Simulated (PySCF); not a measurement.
# C5H9O2: results and run times by method

C5H9O2 (SMILES CC([O-])=CCCO) has 16 atoms, and is taken here with a charge of −1 and with spin multiplicity 1. A run at the ωB97X-D3(BJ)/ma-def2-SVP level (171 basis functions) finished in 15 s in PySCF, on 1 thread of an Arm Neoverse V1. Every run below took under a minute.

Neighbour distances: C–O 1.29 to 1.39 Å, C–C 1.38 to 1.53 Å, O–H 1.02 Å, C–H 1.10 to 1.12 Å. Single points, run with PySCF 2.14.0 (with in-house routines). Settings: density fitting. Each one ran with 1 thread of an Arm Neoverse V1.

| Method | Basis | Energy (hartree) | HOMO–LUMO gap (eV) | Wall time | Notes |
| --- | --- | --- | --- | --- | --- |
| BHandHLYP | 6-31G (81 functions) | −346.07756 | 8.49 | 4.0 s |  |
| ωB97X-D3(BJ) | ma-def2-SVP (171 functions) | −346.31653 | 7.49 | 15 s | also fields on a grid |

No ratio is drawn from the two times, since the runs differ in settings.

Times are wall-clock times, each measured once on a shared host, where other jobs can slow it. Results belong to these settings; their convergence is not shown here.
